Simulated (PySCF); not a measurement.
# What BLYP and B3LYP cost for C4H5ClO

C4H5ClO (SMILES CC1(O)C=C1Cl) has 11 atoms, and is taken here as neutral and with spin multiplicity 1. A run at the B3LYP-D3(BJ)/ma-def2-SVP level (137 basis functions) finished in 5.2 s in PySCF, on 1 thread of an Arm Neoverse V1. Every run below took under a minute.

Neighbour distances include: C–Cl 1.70 Å, C–O 1.39 Å, C–C 1.31 to 1.51 Å, O–H 0.96 Å. Single points, run with PySCF 2.14.0 (with in-house routines). Settings: ma-def2-SVP (137 functions); density fitting. Hardware for each run: 1 thread of an Arm Neoverse V1.
- BLYP-D3(BJ): 11 s; energy −690.39328 hartree, HOMO–LUMO gap 4.67 eV, dipole 1.38 D
- B3LYP-D3(BJ): 5.2 s; energy −690.49510 hartree, HOMO–LUMO gap 6.57 eV, dipole 1.48 D

On like hardware and at like settings, B3LYP-D3(BJ) took about 0.49 times as long as BLYP-D3(BJ). A ratio under one can come from fewer iterations or a quieter host.

Each time is the wall time of a single run on a shared host, where other jobs can slow it. Results belong to these settings; their convergence is not shown here.
